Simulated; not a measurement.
# Timings for InSi2H4: HF and r²SCAN

InSi2H4 (SMILES [SiH3][Si][InH]) has 7 atoms, and is taken here as neutral and with spin multiplicity 2. A run at the r²SCAN-D4/def2-SVP level (82 basis functions) took 2.4 s, on 1 thread of an AMD EPYC 9R45 (Zen 5).

Neighbour distances: In–Si 2.79 Å, Si–Si 2.34 Å, In–H 2.10 Å, Si–H 1.47 to 1.48 Å. Single points, computed with an electronic-structure code. Settings: unrestricted. Each run used 1 thread of an AMD EPYC 9R45 (Zen 5).

| Method | Basis | Energy (hartree) | Wall time | Notes |
| --- | --- | --- | --- | --- |
| r²SCAN-D4 | def2-SVP (82 functions) | −771.26283 | 2.4 s | no search from other starts; core potential |
| HF | STO-3G (49 functions) | −6256.24359 | 3.0 s |  |

No cost ratio is given, since the runs differ in settings.

The r²SCAN-D4/def2-SVP run was launched with `dft run input.yaml --threads 1 --pin off --max-ram 2610MiB --events-out events.jsonl --progress --plain --runs-dir runs`.

Each time is the wall time of a single run on a host shared with other jobs, which makes it rough. The times of the program are those of a development build of December 2026. Unless noted, its times include a search for a lower state from other starts. Results belong to these settings; their convergence is not shown here.
